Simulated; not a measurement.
# What PBE and HSE06 cost for La4Sc2O9

The system is a crystal of composition La4Sc2O9. A run at the HSE06 level (15 atoms, 4×4×2 k mesh) finished in 1.9 min, on one NVIDIA H100 GPU and 2 threads of an AMD EPYC 7R13 (Zen 3). Every run below took under five minutes.

Cell: 15 atoms, space group C2/m, edges of 7.581, 7.581 and 8.851 Å, angles of 100.4°, 100.4° and 27.1°, 15.18 Å³ per atom. Single points with forces, stress and bands on a path, run with an electronic-structure code. Settings: no spin polarisation. Each one ran with one NVIDIA H100 GPU and 2 threads of an AMD EPYC 7R13 (Zen 3).
- PBE (plane waves to 420 eV with PAW; 8×8×4 mesh): 13 s; gap 3.39 eV, pressure 1.7 GPa, largest force 0.087 eV/Å
- r²SCAN (plane waves to 500 eV with PAW; 8×8×4 mesh): 14 s; gap 3.82 eV, pressure 0.0 GPa, largest force 0.005 eV/Å
- HSE06 (plane waves to 420 eV with PAW; 4×4×2 mesh): 1.9 min; gap 4.86 eV, pressure −1.1 GPa, largest force 0.173 eV/Å
- PBE0 (plane waves to 420 eV with PAW; 4×4×2 mesh): 2.4 min; gap 5.62 eV, pressure −1.0 GPa, largest force 0.165 eV/Å

No ratio to PBE is drawn for r²SCAN, HSE06 or PBE0, since the runs differ in settings.

Starting cell: 15 atoms, space group C2/m, edges of 7.623, 7.623 and 8.894 Å, angles of 100.8°, 100.8° and 27.1°, 15.42 Å³ per atom. Relaxation of cell and atoms, run with an electronic-structure code. Settings: plane waves to 500 eV with PAW; a 6×6×4 k mesh; no spin polarisation. r²SCAN took 48 s on one NVIDIA H100 GPU and 2 threads of an AMD EPYC 7R13 (Zen 3). Result: relaxed volume 15.18 Å³/atom, gap 3.82 eV.

Times are wall-clock times, each measured once on a shared host, where other jobs can slow it. Other jobs may have used the GPU too. The program was a development build of December 2026, and later builds may differ in speed. Gaps are read on the k mesh, which can miss the band edges. The results hold for the settings shown, and need not be converged.
